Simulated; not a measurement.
# Ti14N16O: results and run times by method

The system is a supercell of composition Ti14N16O. A run at the r²SCAN level (31 atoms, 3×3×3 k mesh) took 29 s, on 8 threads of an Intel Xeon Platinum 8259CL (Cascade Lake). Every run below took under a minute.

Cell: 31 atoms, edges of 7.355 Å, angles of 109.5°, 9.88 Å³ per atom. Single points with forces, run with an electronic-structure code. Settings: no spin polarisation. Each one ran with 8 threads of an Intel Xeon Platinum 8259CL (Cascade Lake).

| Method | Basis | k mesh | Gap (eV) | Largest force (eV/Å) | Wall time |
| --- | --- | --- | --- | --- | --- |
| PBE | PAW (an earlier set), 420 eV | 4×4×4 | none | 0.182 | 38 s |
| PBEsol | PAW (an earlier set), 420 eV | 3×3×3 | none | 0.101 | 14 s |
| r²SCAN | PAW (an earlier set), 500 eV | 3×3×3 | none | 0.235 | 29 s |

No ratio to PBE is drawn for r²SCAN, since the runs differ in settings.

The r²SCAN run was launched with `dft run input.yaml --threads 8 --pin off --max-ram 19783MiB --backend cpu --events-out ev --progress --plain --runs-dir out`.

Times are wall-clock times, each measured once on a shared host, where other jobs can slow it. The times of the program are those of a development build of December 2026. Results belong to these settings; their convergence is not shown here.
